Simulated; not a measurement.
# TiH3O2Cl2F at 2 levels of theory: results, times and hardware

TiH3O2Cl2F has 9 atoms, and is taken here as neutral and with spin multiplicity 1. A geometry optimisation at the PBE0/def2-SVP level (124 basis functions) finished in 38 s, on 4 threads of an Arm Neoverse V2.

Neighbour distances at the start include: Ti–Cl 2.20 Å, Ti–F 1.80 Å, Ti–O 1.75 Å, Cl–H 1.33 Å. No bond of normal length joins TiH2O2ClF and HCl, which come within 2.12 Å. Geometry optimisation, run with an electronic-structure code. Settings: def2-SVP (124 functions). PBE0 took 38 s on 4 threads of an Arm Neoverse V2. Result: energy −2020.87024 hartree, dipole 1.95 D.

Neighbour distances at the start include: Ti–Cl 2.23 Å, Ti–F 1.81 Å, Ti–O 1.78 to 1.79 Å, Cl–H 1.34 Å. No bond of normal length joins TiH2O2ClF and HCl, which come within 2.11 Å. Geometry optimisation, computed with an electronic-structure code. Settings: def2-SVP (124 functions). BLYP-D4 took 39 s on 4 threads of an Arm Neoverse V2. Result: energy −2021.65346 hartree, dipole 2.44 D.

The PBE0 run was launched with `dft run input.yaml --threads 4 --pin off --max-ram 5120MiB --backend cpu --events-out ev --progress --plain --runs-dir out`.

Times are wall-clock times, each measured once on a host shared with other jobs, which makes it rough. The times of the program are those of a development build of December 2026. Unless noted, its times include a search for a lower state from other starts. Results belong to these settings; their convergence is not shown here.
